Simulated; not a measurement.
# C2H7Ga: results and run times by method

C2H7Ga has 10 atoms, and is taken here as neutral and with spin multiplicity 3, which need not be its ground state. A run at the PBE0-D4/def2-TZVP level (152 basis functions) needed 4.2 s, on 4 threads of an Arm Neoverse V2. Every run below took under ten seconds.

Neighbour distances: Ga–C 1.98 Å, C–C 1.53 Å, Ga–H 1.58 Å, C–H 1.10 Å. Single points, computed with an electronic-structure code. Settings: def2-TZVP (152 functions); unrestricted; no search from other starts. Each one ran with 4 threads of an Arm Neoverse V2.
- PBE-D4 (started from an earlier run): 2.1 s; energy −2004.71977 hartree
- r²SCAN-D4 (started from an earlier run): 5.0 s; energy −2005.06657 hartree
- PBE0-D4: 4.2 s; energy −2004.76988 hartree

No ratio to PBE-D4 is drawn for r²SCAN-D4 or PBE0-D4, because of different settings or a start from an earlier run.

The PBE0-D4 run was launched with `dft run in.yaml --threads 4 --pin off --events-out ev --progress --plain --max-ram 3916MiB`.

Each time is the wall time of a single run on a shared host, where other jobs can slow it. The times of the program are those of a development build of December 2026. Results belong to these settings; their convergence is not shown here.
